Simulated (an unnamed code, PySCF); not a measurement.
# How long does CCSD(T) take for C4H6BClO?

C4H6BClO (SMILES ClC1=CCBOC1) has 13 atoms, and is taken here as neutral and with spin multiplicity 1. A run at the CCSD(T)/def2-SVP level (132 basis functions) needed 17 s in the unnamed code, on 4 threads of an Arm Neoverse V2.

Neighbour distances include: C–Cl 1.74 Å, C–O 1.41 Å, B–O 1.35 Å, C–C 1.33 to 1.50 Å. Single points, computed with the unnamed code. Each one ran with 4 threads of an Arm Neoverse V2.
- MP2 (def2-TZVPP, 312 functions; 11 frozen orbitals): 6.6 s; energy −715.31298 hartree, correlation energy −1.16343 hartree
- CCSD(T) (def2-SVP, 132 functions; 11 frozen orbitals): 17 s; energy −714.72381 hartree, correlation energy −1.01980 hartree

No ratio is drawn from the two times, since the runs differ in settings.

Another geometry was used too. Neighbour distances include: C–Cl 1.74 Å, C–O 1.41 Å, B–O 1.32 Å, C–C 1.32 to 1.50 Å. NMR calculation with field gradients and fields on a grid, run with PySCF 2.14.0 (with in-house routines). Settings: pcSseg-1 (156 functions); density fitting; PBE0. Result: mean C shielding 96.2 ppm, mean H shielding 27.56 ppm, HOMO–LUMO gap 7.04 eV.

Neighbour distances include: C–Cl 1.74 Å, C–O 1.41 Å, B–O 1.32 Å, C–C 1.32 to 1.50 Å. Single point, run with the unnamed code. Settings: def2-SVP (132 functions); no search from other starts. r²SCAN-D4 took 1.7 s on 4 threads of an Arm Neoverse V2. Result: energy −715.82349 hartree.

The CCSD(T)/def2-SVP run was launched with `dft run input.yaml --threads 4 --pin off --max-ram 7830MiB --events-out events.jsonl --progress --plain --runs-dir runs`.

Times are wall-clock times, each measured once on a shared host, where other jobs can slow it. The times of the unnamed code are those of a development build of December 2026. Unless noted, its times include a search for a lower state from other starts. Results belong to these settings; their convergence is not shown here.
